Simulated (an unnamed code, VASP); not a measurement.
# How long does r²SCAN take for Rh4Al4?

The system is a slab of composition Rh4Al4. A relaxation of the atoms at the r²SCAN level (8 atoms, 13×9×1 k mesh) finished in 97 min in VASP, with 2 MPI ranks on an Intel Xeon 6975P-C (Granite Rapids).

Starting cell: 8 atoms, edges of 2.978, 4.211 and 20.316 Å, angles of 90°. Relaxation of the atoms, computed with VASP 6.6.1. Settings: plane waves to 520 eV with PAW (Al, Rh_pv); a 13×9×1 k mesh; no spin polarisation. r²SCAN took 97 min with 2 MPI ranks on an Intel Xeon 6975P-C (Granite Rapids). Result: no gap.

Another structure of this composition, at the start: 8 atoms, edges of 4.202, 5.147 and 17.639 Å, angles of 90°. Relaxation of the atoms, computed with the unnamed code. Settings: plane waves to 420 eV with PAW (an earlier set); a 10×8×1 k mesh; no spin polarisation; PBEsol. Result: no gap.

The r²SCAN run was launched with `mpirun -np 2 vasp_std > vasp.out`.

Times are wall-clock times, each measured once on a host shared with other jobs, which makes it rough. The unnamed code was a development build of December 2026. The results hold for the settings shown, and need not be converged.
